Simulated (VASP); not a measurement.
# Timings for USb: PBE and HSE06

The system is a crystal of composition USb. A run at the HSE06 level (2 atoms, 6×6×6 k mesh) took 47 min in VASP, with 4 MPI ranks on an Intel Xeon Platinum 8488C (Sapphire Rapids).

Cell: 2 atoms, space group Pm-3m, edges of 3.899 Å, angles of 90°, 29.64 Å³ per atom. Single points, run with VASP 6.6.1.
- PBE+U (plane waves to 500 eV with PAW (Sb, U); 8×8×8 mesh; U = 4 eV on U; no spin polarisation): 14 s with 1 MPI rank on an Intel Xeon 6975P-C (Granite Rapids); no gap, pressure −11.6 GPa
- HSE06 (plane waves to 450 eV with PAW (Sb, U); 6×6×6 mesh; spin-polarised; also populations): 47 min with 4 MPI ranks on an Intel Xeon Platinum 8488C (Sapphire Rapids); no gap, pressure −7.0 GPa, net moment 3.05 μB

No ratio is drawn from the two times, since the runs differ in hardware and settings. The time of HSE06 includes a first step with PBE, which took 16 s. A busy host probably lengthened the run of HSE06.

Each step of the HSE06 run was launched with `mpirun -np 4 vasp_std > vasp.out`.

Times are wall-clock times, each measured once on a shared host, where other jobs can slow it. Some runs may not have reached the lowest state. The results hold for the settings shown, and need not be converged.
